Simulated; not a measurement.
# CH3BN: results and run times by method

CH3BN has 6 atoms, and is taken here as neutral and with spin multiplicity 2. A run at the CCSD(T)/def2-TZVPP level (135 basis functions) took 37 s, on 2 threads of an Arm Neoverse V1. Every run below took under a minute.

Neighbour distances: C–N 1.25 Å, B–C 1.57 Å, C–H 1.10 Å, B–H 1.19 Å. Single points, computed with an electronic-structure code. Settings: def2-TZVPP (135 functions); unrestricted. Each run used 2 threads of an Arm Neoverse V1.

| Method | Energy (hartree) | Correlation energy (hartree) | Wall time | Notes |
| --- | --- | --- | --- | --- |
| PBE-D4 | −119.29299 | – | 2.2 s |  |
| r²SCAN-D4 | −119.38267 | – | 4.3 s |  |
| B3LYP-D4 | −119.47158 | – | 2.2 s |  |
| PBE0-D4 | −119.30490 | – | 2.2 s |  |
| ωB97M-V | −119.40200 | – | 7.5 s |  |
| CCSD(T) | −119.19150 | −0.46122 | 37 s | 3 frozen orbitals |

No ratio to PBE-D4 is drawn for the higher levels, because of different settings or searches for a lower state. ⟨S²⟩ of the unrestricted determinant reaches 0.99, against 0.75 for a pure spin state.

The CCSD(T) run was launched with `dft run in.yaml --threads 2 --pin off --events-out ev --progress --plain --max-ram 4352MiB`.

Times are wall-clock times, each measured once on a host shared with other jobs, which makes it rough. The times of the program are those of a development build of December 2026. Unless noted, its times include a search for a lower state from other starts. Results belong to these settings; their convergence is not shown here.
